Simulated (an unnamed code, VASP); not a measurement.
The cost of calculations on AlAs

The system is a periodic cell of composition AlAs. A run at the HSE06 level (64 atoms, 1×1×1 shifted k mesh) needed 46 s in the unnamed code, on one NVIDIA GB300 GPU and 8 threads of an Arm Neoverse V2.

Cell: 64 atoms, space group F-43m, edges of 11.348 Å, angles of 90°, 22.83 Å³ per atom. Single points with forces, populations and analysis of states, computed with the unnamed code. Settings: a 1×1×1 shifted k mesh; no spin polarisation; symmetry off.

Method  Basis        Gap (eV)  Largest force (eV/Å)  Wall time  Hardware
LDA     PAW, 420 eV  1.96      0.014                 22 s       1 × NVIDIA H100 + 2 threads, AMD EPYC 7R13 (Zen 3)
PBE     PAW, 420 eV  2.06      0.013                 26 s       1 × NVIDIA H100 + 2 threads, AMD EPYC 7R13 (Zen 3)
r²SCAN  PAW, 500 eV  2.44      0.013                 14 s       1 × NVIDIA GB300 + 8 threads, Arm Neoverse V2
HSE06   PAW, 420 eV  2.75      0.016                 46 s       1 × NVIDIA GB300 + 8 threads, Arm Neoverse V2
PBE0    PAW, 420 eV  3.43      0.016                 90 s       1 × NVIDIA H100 + 2 threads, AMD EPYC 7R13 (Zen 3)

No ratio to PBE is drawn for r²SCAN, HSE06 or PBE0, because of different hardware or settings or a GPU on a shared host. From PBE to HSE06 the gap goes from 2.06 to 2.75 eV.

The cell is the same as above. Single points, computed with VASP 6.6.1. Settings: no spin polarisation.

Method  Basis                 k mesh         Gap (eV)  Pressure (GPa)  Hardware                                             Notes
PBEsol  PAW (Al, As), 500 eV  1×1×1 shifted  1.95      0.4             1 MPI rank, Intel Xeon Platinum 8375C (Ice Lake)     symmetry off; also fields on a grid
r²SCAN  PAW (Al, As), 550 eV  1×1×1 shifted  2.42      0.1             1 MPI rank, Intel Xeon 6975P-C (Granite Rapids)      symmetry off
HSE06   PAW (Al, As), 400 eV  1×1×1          2.11      0.3             1 × NVIDIA H100 + 1 MPI rank, AMD EPYC 7R13 (Zen 3)  PRECFOCK = Fast; also fields on a grid

Each step of the HSE06 (VASP) run was launched with:
    mpirun -np 1 vasp_gam > vasp.out

Each time is the wall time of a single run on a host shared with other jobs, which makes it rough. Other jobs may have used the GPU too. The unnamed code was a development build of December 2026, and later builds may differ in speed. Gaps are read on the k mesh, which can miss the band edges. The results hold for the settings shown, and need not be converged.
